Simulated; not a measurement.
# How long does PBE0 take for CH3FOSn?

CH3FOSn has 7 atoms, and is taken here with a charge of −1 and with spin multiplicity 2. A run at the PBE0/def2-TZVPD level (200 basis functions) finished in 20 s, on 2 threads of an AMD EPYC (Zen 3).

Neighbour distances: Sn–F 1.97 Å, Sn–O 1.99 Å, C–O 1.40 Å, C–H 1.10 to 1.11 Å. Single point, run with an electronic-structure code. Settings: def2-TZVPD (200 functions); unrestricted; no search from other starts; core potential. PBE0 took 20 s on 2 threads of an AMD EPYC (Zen 3). Result: energy −429.24091 hartree.

Another geometry was used too. Neighbour distances: Sn–F 1.95 Å, Sn–O 1.96 Å, C–O 1.41 Å, C–H 1.09 to 1.10 Å. Single point with forces, computed with an electronic-structure code. Settings: STO-3G (45 functions); unrestricted. RPBE took 3.1 s on 2 threads of an AMD EPYC 7R13 (Zen 3). Result: energy −6176.91932 hartree.

The PBE0/def2-TZVPD run was launched with `dft run input.yaml --threads 2 --pin off --max-ram 4350MiB --events-out events.jsonl --progress --plain --runs-dir runs`.

Times are wall-clock times, each measured once on a shared host, where other jobs can slow it. The program was a development build of December 2026, and later builds may differ in speed. Unless noted, its times include a search for a lower state from other starts. Results belong to these settings; their convergence is not shown here.
